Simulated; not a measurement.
# TiGa15As16: results and run times by method

The system is a supercell of composition TiGa15As16 with a charge of +1 per cell. A run at the HSE06 level (32 atoms, 1×1×1 shifted k mesh) took 20 s, on one NVIDIA H100 GPU and 2 threads of an AMD EPYC 7R13 (Zen 3), building on an earlier run. Every run below took under five minutes.

Cell: 32 atoms, edges of 9.812 Å, angles of 109.5°, 22.72 Å³ per atom. Single points with forces, run with an electronic-structure code. Settings: a 1×1×1 shifted k mesh; no spin polarisation. Each run used one NVIDIA H100 GPU and 2 threads of an AMD EPYC 7R13 (Zen 3).
- PBE (plane waves to 550 eV with PAW (an earlier set)): 2.6 s; gap 1.21 eV, largest force 0.024 eV/Å
- r²SCAN (plane waves to 500 eV with PAW (an earlier set)): 3.0 s; gap 1.48 eV, largest force 0.147 eV/Å
- HSE06 (plane waves to 420 eV with PAW (an earlier set); started from an earlier run; also populations and analysis of states): 20 s; largest force 0.107 eV/Å

No ratio to PBE is drawn for r²SCAN or HSE06, since the runs differ in settings. At one k point in this cell, the results of HSE06 may be off.

Another structure of this composition, at the start: 32 atoms, edges of 9.814 Å, angles of 109.5°, 22.74 Å³ per atom. Relaxation of the atoms, computed with an electronic-structure code. Further output: populations. Settings: plane waves to 500 eV with PAW; a 2×2×2 shifted k mesh; spin-polarised. r²SCAN took 3.4 min on 8 threads of an Intel Xeon Platinum 8488C (Sapphire Rapids). Result: gap 1.37 eV.

The r²SCAN (relaxation) run was launched with `dft run input.yaml --threads 8 --pin off --max-ram 20480MiB --backend cpu --events-out ev --progress --plain --runs-dir out`.

Each time is the wall time of a single run on a shared host, where other jobs can slow it. Other jobs may have used the GPU too. The times of the program are those of a development build of December 2026. With spin, its times can include a search for a lower state. Gaps lie between the cell's highest filled and lowest empty level on the k mesh. The 1×1×1 mesh is coarse, and a denser one would cost more. Some runs may not have reached the lowest state. The results hold for the settings shown, and need not be converged.
